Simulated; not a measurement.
C4HFN2Se: results and run times by method

C4HFN2Se (SMILES C#Cc1nc(F)n[se]1) has 9 atoms, and is taken here as neutral and with spin multiplicity 1. A run at the r²SCAN-D4/def2-SVP level (135 basis functions) took 2.1 s, on 4 threads of an Arm Neoverse V1. Every run below took under ten seconds.

Neighbour distances include: N–Se 1.76 Å, C–Se 1.91 Å, C–F 1.32 Å, C–N 1.30 to 1.34 Å. Single points, run with an electronic-structure code. Each one ran with 4 threads of an Arm Neoverse V1.

Method     Basis                     Energy (hartree)  Wall time  Notes
r²SCAN-D4  def2-SVP (135 functions)  −2763.07784       2.1 s      no search from other starts
HF         STO-3G (54 functions)     −2729.14658       0.28 s

No ratio is drawn from the two times, since the runs differ in settings.

The r²SCAN-D4/def2-SVP run was launched with:
    dft run input.yaml --threads 4 --pin off --max-ram 7830MiB --events-out events.jsonl --progress --plain --runs-dir runs

Times are wall-clock times, each measured once on a host shared with other jobs, which makes it rough. The times of the program are those of a development build of December 2026. Unless noted, its times include a search for a lower state from other starts. Results belong to these settings; their convergence is not shown here.
